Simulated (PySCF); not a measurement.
# What KT3 and PBE0 cost for C6H7NSe

C6H7NSe (SMILES CC(=[Se])C1CC1C#N) has 15 atoms, and is taken here as neutral and with spin multiplicity 1. A TDDFT calculation at the PBE0/def2-SVPD level (237 basis functions) needed 50 s in PySCF, on 1 thread of an Arm Neoverse V1.

Neighbour distances: C–Se 1.78 Å, C–N 1.14 Å, C–C 1.42 to 1.53 Å, C–H 1.08 to 1.09 Å. TDDFT calculations with polarisability, run with PySCF 2.14.0 (with in-house routines). Settings: def2-SVPD (237 functions); density fitting. Each run used 1 thread of an Arm Neoverse V1.

| Method | Lowest singlet excitation (eV) | HOMO–LUMO gap (eV) | Wall time | Notes |
| --- | --- | --- | --- | --- |
| KT3 | 2.12 | 1.96 | 57 s | 3 singlets and 5 triplets |
| PBE0 | 2.22 | 3.80 | 50 s | 6 singlets and 2 triplets |

No cost ratio is given, since the runs differ in settings.

Each time is the wall time of a single run on a host shared with other jobs, which makes it rough. The results hold for the settings shown, and need not be converged.
